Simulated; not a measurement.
# Timings for CH3FOS: HF and r²SCAN

CH3FOS (SMILES OCSF) has 7 atoms, and is taken here as neutral and with spin multiplicity 1. A run at the r²SCAN-D4/def2-SVP level (75 basis functions) finished in 1.5 s, on 1 thread of an Arm Neoverse V2. Every run below took under ten seconds.

Neighbour distances include: S–F 1.67 Å, C–S 1.83 Å, C–O 1.38 Å, O–H 0.97 Å. Single points, computed with an electronic-structure code. Each run used 1 thread of an Arm Neoverse V2.
- r²SCAN-D4 (def2-SVP, 75 functions; no search from other starts): 1.5 s; energy −612.69627 hartree
- HF (STO-3G, 27 functions): 0.12 s; energy −604.15023 hartree

No ratio is drawn from the two times, since the runs differ in settings.

The r²SCAN-D4/def2-SVP run was launched with `dft run input.yaml --threads 1 --pin off --max-ram 2610MiB --events-out events.jsonl --progress --plain --runs-dir runs`.

Each time is the wall time of a single run on a shared host, where other jobs can slow it. The program was a development build of December 2026, and later builds may differ in speed. Unless noted, its times include a search for a lower state from other starts. The results hold for the settings shown, and need not be converged.
